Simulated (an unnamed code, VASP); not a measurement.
# What PBE and r²SCAN cost for C9H18F12

The system is a disordered cell of composition C9H18F12. A relaxation of the atoms at the r²SCAN-D3(BJ) level (39 atoms, 1×1×1 k mesh) took 55 min in VASP, with 1 MPI rank on an Intel Xeon 6975P-C (Granite Rapids).

Starting cell: 39 atoms, edges of 7.906 Å, angles of 90°, 12.67 Å³ per atom. Relaxation of the atoms, run with VASP 6.6.1. Settings: plane waves to 520 eV with PAW (C, F, H); a 1×1×1 k mesh; no spin polarisation. r²SCAN-D3(BJ) took 55 min with 1 MPI rank on an Intel Xeon 6975P-C (Granite Rapids). Result: gap 7.30 eV.

The time of r²SCAN-D3(BJ) includes a first step with PBE, which took 42 s.

Another structure of this composition, at the start: 39 atoms, edges of 8.937 Å, angles of 90°, 18.30 Å³ per atom. Relaxation of the atoms, run with the unnamed code. Settings: plane waves to 420 eV with PAW; a 1×1×1 k mesh; no spin polarisation; PBE-D3(BJ). Result: gap 6.55 eV.

Each step of the r²SCAN-D3(BJ) run was launched with `mpirun -np 1 vasp_gam > vasp.out`.

Times are wall-clock times, each measured once on a shared host, where other jobs can slow it. Gaps lie between the cell's highest filled and lowest empty level on the k mesh. The 1×1×1 mesh is coarse, and a denser one would cost more. Results belong to these settings; their convergence is not shown here.
